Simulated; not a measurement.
# CsTlSe: results and run times by method

The system is a crystal of composition CsTlSe. A run at the r²SCAN level (3 atoms, 6×6×4 k mesh) took 34 s, on 1 thread of an Intel Xeon Platinum 8175M (Skylake), building on an earlier run. Every run below took under five minutes.

Cell: 3 atoms, space group P3m1, edges of 4.762, 4.762 and 6.543 Å, angles of 90°, 90° and 120°, 42.84 Å³ per atom. Single points, computed with an electronic-structure code. Settings: a 6×6×4 k mesh; no spin polarisation. Each run used 1 thread of an Intel Xeon Platinum 8175M (Skylake).

| Method | Basis | Gap (eV) | Pressure (GPa) | Largest force (eV/Å) | Wall time | Notes |
| --- | --- | --- | --- | --- | --- | --- |
| LDA | PAW, 420 eV | 1.49 | −2.4 | 0.212 | 75 s | also forces, stress, bands on a path, DOS, Bader charges, populations and fields on a grid |
| PBE | PAW, 420 eV | 1.60 | – | – | 42 s | started from an earlier run; also bands on a path |
| r²SCAN | PAW, 500 eV | 1.84 | – | – | 34 s | started from an earlier run; also analysis of states |

No ratio to PBE is drawn for r²SCAN, since the runs differ in settings.

The r²SCAN run was launched with `dft run input.yaml --threads 1 --pin off --max-ram 2560MiB --backend cpu --events-out ev --progress --plain --runs-dir out`.

Times are wall-clock times, each measured once on a shared host, where other jobs can slow it. The program was a development build of December 2026, and later builds may differ in speed. Gaps are read on the k mesh, which can miss the band edges. Results belong to these settings; their convergence is not shown here.
